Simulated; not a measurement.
# C10H23ClSi: results and run times by method

C10H23ClSi (SMILES CCCCCCCC[Si](C)(C)Cl) has 35 atoms, and is taken here as neutral and with spin multiplicity 3, which need not be its ground state. A run at the PBE0-D4/def2-SVP level (291 basis functions) took 45 s, on 4 threads of an Arm Neoverse V1. Every run below took under a minute.

Neighbour distances: Si–Cl 2.11 Å, Si–C 1.88 to 1.89 Å, C–C 1.53 to 1.54 Å, C–H 1.11 Å. Single points, computed with an electronic-structure code. Settings: def2-SVP (291 functions); unrestricted; no search from other starts. Each one ran with 4 threads of an Arm Neoverse V1.
- PBE-D4 (started from an earlier run): 21 s; energy −1143.04184 hartree
- PBE0-D4: 45 s; energy −1143.17772 hartree

No ratio is drawn from the two times, since the runs differ in settings.

The PBE0-D4 run was launched with `dft run in.yaml --threads 4 --pin off --events-out ev --progress --plain --max-ram 6963MiB`.

Times are wall-clock times, each measured once on a host shared with other jobs, which makes it rough. The program was a development build of December 2026, and later builds may differ in speed. Results belong to these settings; their convergence is not shown here.
